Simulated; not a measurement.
# Cs2S3: results and run times by method

The system is a crystal of composition Cs2S3. A relaxation of cell and atoms at the r²SCAN level (5 atoms, 6×6×2 k mesh) took 3.7 min, on 1 thread of an Intel Xeon Platinum 8488C (Sapphire Rapids).

Starting cell: 5 atoms, space group P-3m1, edges of 5.009, 5.009 and 7.793 Å, angles of 90°, 90° and 120°, 33.87 Å³ per atom. Relaxations of cell and atoms, computed with an electronic-structure code. Settings: a 6×6×2 k mesh; no spin polarisation.
- PBE (plane waves to 420 eV with PAW): 68 s on 1 thread of an Arm Neoverse V1; relaxed volume 35.82 Å³/atom, no gap
- r²SCAN (plane waves to 500 eV with PAW): 3.7 min on 1 thread of an Intel Xeon Platinum 8488C (Sapphire Rapids); relaxed volume 34.85 Å³/atom, no gap

No cost ratio is given, since the runs differ in hardware and settings.

The r²SCAN run was launched with `dft run input.yaml --threads 1 --pin off --max-ram 3072MiB --backend cpu --events-out ev --progress --plain --runs-dir out`.

Times are wall-clock times, each measured once on a host shared with other jobs, which makes it rough. The program was a development build of December 2026, and later builds may differ in speed. Results belong to these settings; their convergence is not shown here.
